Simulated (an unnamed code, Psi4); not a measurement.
# What PBE and CCSD(T) cost for CdCl2

CdCl2 has 3 atoms, and is taken here with a charge of −1 and with spin multiplicity 2. A run at the CCSD(T)/def2-TZVPD level (132 basis functions) needed 25 s in the unnamed code, on 4 threads of an Arm Neoverse V1, building on an earlier run.

Neighbour distances: Cd–Cl 2.50 Å. Single points, run with the unnamed code. Settings: unrestricted; no search from other starts. Each run used 4 threads of an Arm Neoverse V1.

| Method | Basis | Energy (hartree) | Correlation energy (hartree) | Wall time | Notes |
| --- | --- | --- | --- | --- | --- |
| BLYP-D4 | def2-TZVPD (132 functions) | −1088.31142 | – | 1.9 s | core potential; started from an earlier run |
| PBE-D4 | def2-TZVPD (132 functions) | −1087.97939 | – | 1.9 s | core potential; started from an earlier run; also forces |
| r²SCAN-D4 | def2-TZVPD (132 functions) | −1088.34968 | – | 4.4 s | core potential; started from an earlier run |
| HF | STO-3G (45 functions) | −6320.80644 | – | 0.25 s |  |
| LC-ωPBE | def2-TZVPD (132 functions) | −1088.11625 | – | 2.2 s | core potential; started from an earlier run |
| PBE0-D4 | def2-TZVPD (132 functions) | −1088.04243 | – | 2.5 s | core potential; started from an earlier run |
| ωB97X-V | def2-TZVPD (132 functions) | −1088.17993 | – | 5.5 s | core potential; started from an earlier run |
| PBE-QIDH | def2-TZVPD (132 functions) | −1087.75213 | – | 3.6 s | 10 frozen orbitals; core potential; started from an earlier run |
| RPA@PBE | def2-TZVPD (132 functions) | −1087.27159 | −1.27839 | 2.8 s | 10 frozen orbitals; core potential; started from an earlier run |
| CCSD(T) | def2-TZVPD (132 functions) | −1086.95569 | −0.90971 | 25 s | 10 frozen orbitals; core potential; started from an earlier run |

No ratio to PBE-D4/def2-TZVPD is drawn for the higher levels, since the runs differ in settings. The highest filled level lies above zero in at least one run, where the extra charge is then held only by the finite basis.

Another geometry was used too. Neighbour distances: Cd–Cl 2.23 Å. Single point, run with Psi4 1.11. Settings: def2-SV(P) (60 functions); unrestricted; density fitting; core potential; density fitting for correlation; MP2 (10 frozen orbitals). Result: energy −1085.98850 hartree, correlation energy −0.37791 hartree.

The highest filled level lies above zero in at least one run, where the extra charge is then held only by the finite basis.

The CCSD(T)/def2-TZVPD run was launched with `dft run in.yaml --threads 4 --pin off --events-out ev --progress --plain --max-ram 3916MiB`.

Times are wall-clock times, each measured once on a shared host, where other jobs can slow it. The unnamed code was a development build of December 2026, and later builds may differ in speed. The results hold for the settings shown, and need not be converged.
